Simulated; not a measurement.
# How long does r²SCAN take for AlSiNH5Cl3?

AlSiNH5Cl3 has 11 atoms, and is taken here as neutral and with spin multiplicity 1. A run at the r²SCAN-D4/def2-SVP level (129 basis functions) took 1.6 s, on 2 threads of an Intel Xeon 6975P-C (Granite Rapids).

Neighbour distances include: Al–Cl 2.05 to 2.09 Å, Al–Si 2.51 Å, Si–N 1.70 Å, Cl–H 1.31 Å. No bond of normal length joins AlSiNH4Cl2 and HCl, which come within 2.09 Å. Single points, computed with an electronic-structure code. Each run used 2 threads of an Intel Xeon 6975P-C (Granite Rapids).

| Method | Basis | Energy (hartree) | Wall time | Notes |
| --- | --- | --- | --- | --- |
| r²SCAN-D4 | def2-SVP (129 functions) | −1969.62706 | 1.6 s | no search from other starts |
| HF | STO-3G (55 functions) | −1945.18171 | 0.24 s |  |

No ratio is drawn from the two times, since the runs differ in settings.

The r²SCAN-D4/def2-SVP run was launched with `dft run input.yaml --threads 2 --pin off --max-ram 4350MiB --events-out events.jsonl --progress --plain --runs-dir runs`.

Each time is the wall time of a single run on a shared host, where other jobs can slow it. The program was a development build of December 2026, and later builds may differ in speed. Unless noted, its times include a search for a lower state from other starts. Results belong to these settings; their convergence is not shown here.
